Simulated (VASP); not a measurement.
# WTe4: results and run times by method

The system is a crystal of composition WTe4. A run at the r²SCAN level (10 atoms, 6×6×6 k mesh) needed 33 min in VASP, with 1 MPI rank on an Intel Xeon.

Cell: 10 atoms, space group P4/mcc, edges of 6.707, 6.707 and 6.807 Å, angles of 90°, 30.62 Å³ per atom. Single points with forces and stress, run with VASP 6.6.1. Settings: a 6×6×6 k mesh; no spin polarisation.
- PBE (plane waves to 500 eV with PAW (Te, W_sv)): 8.1 min with 1 MPI rank on an AMD EPYC (Zen 5); no gap, pressure 0.0 GPa, largest force 0.009 eV/Å
- r²SCAN (plane waves to 550 eV with PAW (Te, W_sv)): 33 min with 1 MPI rank on an Intel Xeon; no gap, pressure −0.8 GPa, largest force 0.129 eV/Å

No ratio is drawn from the two times, since the runs differ in hardware and settings. The time of r²SCAN includes a first step with PBE, which took 8.4 min.

Each step of the r²SCAN run was launched with `mpirun -np 1 vasp_std > vasp.out`.

Times are wall-clock times, each measured once on a host shared with other jobs, which makes it rough. Results belong to these settings; their convergence is not shown here.
